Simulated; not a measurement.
# The cost of calculations on BSiHF2

BSiHF2 has 5 atoms, and is taken here as neutral and with spin multiplicity 1. A run at the CCSD(T)/def2-TZVPP level (149 basis functions) finished in 25 s, on 2 threads of an Arm Neoverse V1.

Neighbour distances: B–Si 2.05 Å, B–F 1.33 Å, Si–H 1.53 Å. Single points, computed with an electronic-structure code. Settings: def2-TZVPP (149 functions). Each one ran with 2 threads of an Arm Neoverse V1.

| Method | Energy (hartree) | Correlation energy (hartree) | HOMO–LUMO gap (eV) | Wall time | Notes |
| --- | --- | --- | --- | --- | --- |
| PBE-D4 | −514.40144 | – | – | 1.1 s |  |
| r²SCAN-D4 | −514.64744 | – | – | 2.7 s |  |
| B3LYP-D4 | −514.80902 | – | – | 1.8 s |  |
| PBE0-D4 | −514.42975 | – | 3.70 | 2.1 s |  |
| ωB97M-V | −514.70339 | – | – | 6.0 s |  |
| CCSD(T) | −513.96660 | −0.73205 | – | 25 s | 8 frozen orbitals |

With matching settings and hardware, r²SCAN-D4 took about 2.4 times as long as PBE-D4, ωB97M-V about 5.2 times and CCSD(T) about 22 times.

The CCSD(T) run was launched with `dft run in.yaml --threads 2 --pin off --events-out ev --progress --plain --max-ram 4352MiB`.

Times are wall-clock times, each measured once on a shared host, where other jobs can slow it. The times of the program are those of a development build of December 2026. Unless noted, its times include a search for a lower state from other starts. The results hold for the settings shown, and need not be converged.
